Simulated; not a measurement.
How long does CCSD(T) take for ScO?

ScO has 2 atoms, and is taken here as neutral and with spin multiplicity 4, which need not be its ground state. A run at the CCSD(T)/def2-QZVPP level (150 basis functions) needed 1.8 min, on one NVIDIA H100 GPU and 2 threads of an AMD EPYC 7R13 (Zen 3). Every run below took under five minutes.

Neighbour distances: Sc–O 1.94 Å. Single points, computed with an electronic-structure code.

Method    Basis                       Energy (hartree)  Correlation energy (hartree)  Wall time  Hardware                                            Notes
PBE       def2-SVP (45 functions)     −835.35454        –                             27 s       1 thread, AMD EPYC 7R13 (Zen 3)                     unrestricted
r²SCAN    def2-SVP (45 functions)     −835.59241        –                             30 s       1 thread, AMD EPYC 7R13 (Zen 3)                     unrestricted
HF        def2-SVP (45 functions)     −834.43206        –                             2.2 s      1 thread, AMD EPYC 7R13 (Zen 3)                     unrestricted
B3LYP     def2-SVP (45 functions)     −835.67586        –                             8.0 s      1 thread, AMD EPYC 7R13 (Zen 3)                     unrestricted
PBE0      def2-SVP (45 functions)     −835.39042        –                             6.0 s      1 thread, AMD EPYC 7R13 (Zen 3)                     unrestricted
ωB97M-V   def2-SVP (45 functions)     −835.58997        –                             22 s       1 thread, AMD EPYC 7R13 (Zen 3)                     unrestricted
B2PLYP    def2-SVP (45 functions)     −835.36175        –                             11 s       1 thread, AMD EPYC 7R13 (Zen 3)                     10 frozen orbitals; unrestricted
RPA@PBE   def2-SVP (45 functions)     −834.71477        −0.32098                      38 s       1 thread, AMD EPYC 7R13 (Zen 3)                     10 frozen orbitals; unrestricted
CCSD(T)   def2-SVP (45 functions)     −834.61071        −0.17865                      15 s       1 thread, AMD EPYC 7R13 (Zen 3)                     10 frozen orbitals; unrestricted
CCSD(T)   def2-QZVPP (150 functions)  −834.90311        −0.25471                      1.8 min    1 × NVIDIA H100 + 2 threads, AMD EPYC 7R13 (Zen 3)  10 frozen orbitals; unrestricted
CCSDT(Q)  def2-SVP (45 functions)     −834.61185        −0.17979                      37 s       1 thread, AMD EPYC 7R13 (Zen 3)                     10 frozen orbitals; unrestricted
CCSDTQ    def2-SVP (45 functions)     −834.61060        −0.18282                      91 s       1 × NVIDIA H100 + 2 threads, AMD EPYC 7R13 (Zen 3)  10 frozen orbitals; restricted open-shell

No ratio to PBE/def2-SVP is drawn for the higher levels, because of different hardware or settings or searches for a lower state. CCSDT(Q)/def2-SVP lies 1.14 millihartree below CCSD(T)/def2-SVP. A busy host probably lengthened the run of CCSDTQ/def2-SVP.

The CCSD(T)/def2-QZVPP run was launched with:
    dft run in.yaml --threads 2 --pin off --events-out ev --progress --plain --max-ram 24576MiB --backend cuda --devices 0, --max-vram 18GiB

Times are wall-clock times, each measured once on a host shared with other jobs, which makes it rough. Other jobs may have used the GPU too. The times of the program are those of a development build of December 2026. Unless noted, its times include a search for a lower state from other starts. The results hold for the settings shown, and need not be converged.
